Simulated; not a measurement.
# MoH3O4: results and run times by method

MoH3O4 has 8 atoms, and is taken here with a charge of +1 and with spin multiplicity 3, which need not be its ground state. A run at the PBE0-D4/def2-TZVP level (182 basis functions) needed 12 s, on 4 threads of an Arm Neoverse V1. Every run below took under a minute.

Neighbour distances: Mo–O 1.68 to 1.89 Å, O–H 0.97 Å. Single points, run with an electronic-structure code. Settings: def2-TZVP (182 functions); unrestricted; no search from other starts; core potential. Each run used 4 threads of an Arm Neoverse V1.
- PBE-D4 (started from an earlier run): 5.5 s; energy −370.54083 hartree
- PBE0-D4: 12 s; energy −370.44559 hartree
- ωB97X-V (started from an earlier run): 39 s; energy −370.60869 hartree

No ratio to PBE-D4 is drawn for PBE0-D4 or ωB97X-V, because of different settings or a start from an earlier run.

The PBE0-D4 run was launched with `dft run in.yaml --threads 4 --pin off --events-out ev --progress --plain --max-ram 4787MiB`.

Each time is the wall time of a single run on a host shared with other jobs, which makes it rough. The times of the program are those of a development build of December 2026. Results belong to these settings; their convergence is not shown here.
